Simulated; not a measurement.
# How long does CCSD(T) take for Pb3Se2?

Pb3Se2 has 5 atoms, and is taken here as neutral and with spin multiplicity 1. A run at the CCSD(T)/def2-SVP level (142 basis functions) needed 44 s, on 4 threads of an Arm Neoverse V1, building on an earlier run. Every run below took under a minute.

Neighbour distances: Pb–Pb 3.13 Å, Pb–Se 2.78 to 2.94 Å. Single points, run with an electronic-structure code. Settings: no search from other starts; core potential; started from an earlier run. Each run used 4 threads of an Arm Neoverse V1.

| Method | Basis | Energy (hartree) | Correlation energy (hartree) | HOMO–LUMO gap (eV) | Dipole (D) | Wall time | Notes |
| --- | --- | --- | --- | --- | --- | --- | --- |
| PBE-D4 | def2-TZVP (246 functions) | −5381.38208 | – | 1.75 | 0.80 | 4.9 s | also forces |
| r²SCAN-D4 | def2-TZVP (246 functions) | −5382.23604 | – | 1.92 | – | 9.5 s |  |
| HF | def2-TZVP (246 functions) | −5375.39976 | – | 6.39 | – | 11 s |  |
| PBE0-D4 | def2-TZVP (246 functions) | −5381.42657 | – | 2.92 | – | 12 s |  |
| PBE-QIDH | def2-TZVP (246 functions) | −5380.10977 | – | – | – | 17 s | 30 frozen orbitals |
| MP2 | def2-TZVP (246 functions) | −5377.16635 | −1.76654 | – | – | 14 s | 30 frozen orbitals |
| CCSD(T) | def2-SVP (142 functions) | −5375.59379 | −0.80424 | – | – | 44 s | 30 frozen orbitals |

No ratio to PBE-D4/def2-TZVP is drawn for the higher levels, since the runs differ in settings.

The CCSD(T)/def2-SVP run was launched with `dft run in.yaml --threads 4 --pin off --events-out ev --progress --plain --max-ram 4787MiB`.

Each time is the wall time of a single run on a host shared with other jobs, which makes it rough. The times of the program are those of a development build of December 2026. Results belong to these settings; their convergence is not shown here.
